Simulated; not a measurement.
# Timings for CH5GeNZn: BLYP, CCSD(T) and more

CH5GeNZn has 9 atoms, and is taken here as neutral and with spin multiplicity 1. A run at the CCSD(T)/def2-TZVPP level (244 basis functions) needed 3.3 min, on 4 threads of an Arm Neoverse V2.

Neighbour distances include: Zn–Ge 2.75 Å, Ge–N 2.10 Å, Ge–C 2.05 Å, Zn–N 1.99 Å. Single points, computed with an electronic-structure code. Each one ran with 4 threads of an Arm Neoverse V2.

| Method | Basis | Energy (hartree) | Correlation energy (hartree) | HOMO–LUMO gap (eV) | Dipole (D) | Wall time | Notes |
| --- | --- | --- | --- | --- | --- | --- | --- |
| BLYP-D4 | def2-TZVPP (244 functions) | −3952.39726 | – | 1.68 | – | 2.2 s |  |
| revPBE-D4 | def2-TZVPP (244 functions) | −3951.99150 | – | 1.69 | – | 2.1 s |  |
| B97M-V | def2-TZVPP (244 functions) | −3951.52088 | – | 1.78 | – | 10 s |  |
| r²SCAN-D4 | def2-TZVPP (244 functions) | −3952.19813 | – | 1.88 | 3.18 | 5.5 s | also forces |
| HSE06-D4 | def2-TZVPP (244 functions) | −3951.64673 | – | 2.30 | – | 3.8 s |  |
| PBE0-D4 | def2-TZVPP (244 functions) | −3951.65296 | – | 3.02 | – | 3.5 s |  |
| ωB97X-V | def2-TZVPP (244 functions) | −3951.87268 | – | 6.56 | – | 8.5 s |  |
| B2PLYP | def2-TZVPP (244 functions) | −3951.54301 | – | – | – | 6.5 s | 20 frozen orbitals |
| MP2 | def2-QZVPP (453 functions) | −3949.95479 | −1.48816 | – | – | 30 s | 20 frozen orbitals |
| RPA@PBE | def2-TZVPP (244 functions) | −3949.97029 | −1.67982 | – | – | 6.0 s | 20 frozen orbitals |
| CCSD(T) | def2-TZVPP (244 functions) | −3949.55713 | −1.17854 | – | – | 3.3 min | 20 frozen orbitals |

At the same numerical settings on the same kind of machine, B2PLYP/def2-TZVPP took about 3.0 times as long as BLYP-D4/def2-TZVPP, RPA@PBE/def2-TZVPP about 2.8 times and CCSD(T)/def2-TZVPP about 92 times. No ratio to BLYP-D4/def2-TZVPP is drawn for r²SCAN-D4/def2-TZVPP or MP2/def2-QZVPP, since the runs differ in settings.

The CCSD(T)/def2-TZVPP run was launched with `dft run in.yaml --threads 4 --pin off --events-out ev --progress --plain --max-ram 10444MiB`.

Times are wall-clock times, each measured once on a host shared with other jobs, which makes it rough. The program was a development build of December 2026, and later builds may differ in speed. Unless noted, its times include a search for a lower state from other starts. Results belong to these settings; their convergence is not shown here.
